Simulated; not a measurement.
# Timings for Al2SiH3Br: BLYP, CCSD(T) and more

Al2SiH3Br has 7 atoms, and is taken here as neutral and with spin multiplicity 1. A run at the CCSD(T)/def2-TZVPP level (216 basis functions) needed 1.7 min, on 2 threads of an Arm Neoverse V2. Every run below took under five minutes.

Neighbour distances include: Si–Br 2.40 Å, Al–Br 2.53 Å, Al–Si 2.37 to 2.55 Å, Al–Al 2.49 Å. Single points, computed with an electronic-structure code. Each one ran with 2 threads of an Arm Neoverse V2.

| Method | Basis | Energy (hartree) | Correlation energy (hartree) | HOMO–LUMO gap (eV) | Dipole (D) | Wall time | Notes |
| --- | --- | --- | --- | --- | --- | --- | --- |
| BLYP-D4 | def2-TZVPP (216 functions) | −3350.36739 | – | 2.23 | – | 3.3 s |  |
| revPBE-D4 | def2-TZVPP (216 functions) | −3349.96644 | – | 2.25 | – | 3.3 s |  |
| B97M-V | def2-TZVPP (216 functions) | −3349.68691 | – | 2.51 | – | 16 s |  |
| r²SCAN-D4 | def2-TZVPP (216 functions) | −3350.23661 | – | 2.49 | 0.41 | 8.0 s | also forces |
| CAM-B3LYP-D4 | def2-TZVPP (216 functions) | −3350.45859 | – | 5.70 | – | 6.5 s |  |
| HSE06-D4 | def2-TZVPP (216 functions) | −3349.67643 | – | 2.96 | – | 6.5 s |  |
| PBE0-D4 | def2-TZVPP (216 functions) | −3349.69059 | – | 3.70 | – | 6.0 s |  |
| B2PLYP | def2-TZVPP (216 functions) | −3349.58213 | – | – | – | 9.0 s | 24 frozen orbitals |
| MP2 | def2-TZVPD (213 functions) | −3347.89360 | −0.96152 | – | – | 19 s | no frozen orbitals; also forces |
| RPA@PBE | def2-TZVPP (216 functions) | −3347.81732 | −0.94776 | – | – | 6.5 s | 24 frozen orbitals |
| CCSD(T) | def2-TZVPP (216 functions) | −3347.55062 | −0.61870 | – | – | 1.7 min | 24 frozen orbitals |

With matching settings and hardware, B2PLYP/def2-TZVPP took about 2.7 times as long as BLYP-D4/def2-TZVPP, RPA@PBE/def2-TZVPP about 2.0 times and CCSD(T)/def2-TZVPP about 31 times. No ratio to BLYP-D4/def2-TZVPP is drawn for r²SCAN-D4/def2-TZVPP or MP2/def2-TZVPD, since the runs differ in settings.

The CCSD(T)/def2-TZVPP run was launched with `dft run in.yaml --threads 2 --pin off --events-out ev --progress --plain --max-ram 4352MiB`.

Each time is the wall time of a single run on a host shared with other jobs, which makes it rough. The program was a development build of December 2026, and later builds may differ in speed. Unless noted, its times include a search for a lower state from other starts. Results belong to these settings; their convergence is not shown here.
